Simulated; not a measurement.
# Tl3 at 10 levels of theory: results, times and hardware

Tl3 has 3 atoms, and is taken here with a charge of −1 and with spin multiplicity 1. A run at the CCSD(T)/def2-TZVPPD level (168 basis functions) took 27 s, on 4 threads of an Arm Neoverse V1, building on an earlier run.

Neighbour distances: Tl–Tl 3.09 Å. Single points, computed with an electronic-structure code. Settings: no search from other starts; core potential; started from an earlier run. Hardware for each run: 4 threads of an Arm Neoverse V1.

| Method | Basis | Energy (hartree) | Correlation energy (hartree) | HOMO–LUMO gap (eV) | Wall time | Notes |
| --- | --- | --- | --- | --- | --- | --- |
| PBE-D4 | def2-TZVPD (168 functions) | −517.75221 | – | 0.28 | 1.6 s |  |
| revPBE-D4 | def2-TZVPD (168 functions) | −517.89185 | – | 0.32 | 1.9 s |  |
| r²SCAN-D4 | def2-TZVPD (168 functions) | −517.86972 | – | 0.47 | 3.5 s |  |
| PBE0-D4 | def2-TZVPD (168 functions) | −517.63043 | – | 1.37 | 2.6 s |  |
| r²SCANh-D4 | def2-TZVPD (168 functions) | −517.79677 | – | 0.89 | 4.3 s |  |
| ωB97M-V | def2-TZVPD (168 functions) | −517.37821 | – | 4.23 | 30 s |  |
| PBE-QIDH | def2-TZVPD (168 functions) | −516.95024 | – | – | 5.0 s | 12 frozen orbitals |
| MP2 | def2-TZVPD (168 functions) | −515.73390 | −1.15662 | – | 3.5 s | 12 frozen orbitals |
| RPA@PBE | def2-TZVPD (168 functions) | −515.94838 | −1.42113 | – | 10 s | 12 frozen orbitals |
| CCSD(T) | def2-TZVPPD (168 functions) | −515.66617 | −1.08888 | – | 27 s | 12 frozen orbitals |

No ratio to PBE-D4/def2-TZVPD is drawn for the higher levels, because of different settings or a start from an earlier run. The highest filled level lies above zero in at least one run, where the extra charge is then held only by the finite basis.

The CCSD(T)/def2-TZVPPD run was launched with `dft run in.yaml --threads 4 --pin off --events-out ev --progress --plain --max-ram 3916MiB`.

Times are wall-clock times, each measured once on a shared host, where other jobs can slow it. The times of the program are those of a development build of December 2026. The results hold for the settings shown, and need not be converged.
